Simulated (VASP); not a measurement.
# What LDA and r²SCAN cost for Zr4CN3

The system is a crystal of composition Zr4CN3. A run at the r²SCAN level (8 atoms, 9×9×10 k mesh) took 1.7 h in VASP, with 1 MPI rank on an AMD EPYC (Zen 5).

Cell: 8 atoms, space group R-3m, edges of 3.267, 3.267 and 10.843 Å, angles of 81.3°, 81.3° and 60°, 12.34 Å³ per atom. Single points with forces and stress, computed with VASP 6.6.1. Settings: a 9×9×10 k mesh; no spin polarisation; symmetry off. Hardware for each run: 1 MPI rank on an AMD EPYC (Zen 5).
- LDA (plane waves to 600 eV with PAW (C, N, Zr_sv)): 40 min; no gap, pressure −9.9 GPa, largest force 0.227 eV/Å
- r²SCAN (plane waves to 660 eV with PAW (C, N, Zr_sv)): 1.7 h; no gap, pressure 0.0 GPa, largest force 0.098 eV/Å

No ratio is drawn from the two times, since the runs differ in settings. The time of r²SCAN includes a first step with PBE, which took 32 min.

Each step of the r²SCAN run was launched with `mpirun -np 1 vasp_std > vasp.out`.

Times are wall-clock times, each measured once on a host shared with other jobs, which makes it rough. The results hold for the settings shown, and need not be converged.
